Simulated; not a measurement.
# C2Na2S: results and run times by method

C2Na2S has 5 atoms, and is taken here as neutral and with spin multiplicity 3, which need not be its ground state. A run at the PBE0/def2-TZVPD level (190 basis functions) finished in 38 s, on 2 threads of an Arm Neoverse V1.

Neighbour distances: Na–S 2.73 Å, C–S 1.70 Å, Na–C 2.25 to 2.52 Å, C–C 1.27 Å. Single point, computed with an electronic-structure code. Settings: def2-TZVPD (190 functions); unrestricted. PBE0 took 38 s on 2 threads of an Arm Neoverse V1. Result: energy −798.49057 hartree.

Another geometry was used too. Neighbour distances: Na–S 2.61 Å, C–S 1.72 Å, Na–C 2.21 to 2.42 Å, C–C 1.23 Å. Single point, computed with an electronic-structure code. Settings: def2-SVP (76 functions); unrestricted; no search from other starts. r²SCAN-D4 took 3.9 s on 2 threads of an Arm Neoverse V1. Result: energy −798.44867 hartree.

The PBE0/def2-TZVPD run was launched with `dft run input.yaml --threads 2 --pin off --max-ram 4350MiB --events-out events.jsonl --progress --plain --runs-dir runs`.

Each time is the wall time of a single run on a host shared with other jobs, which makes it rough. The program was a development build of December 2026, and later builds may differ in speed. Unless noted, its times include a search for a lower state from other starts. Results belong to these settings; their convergence is not shown here.
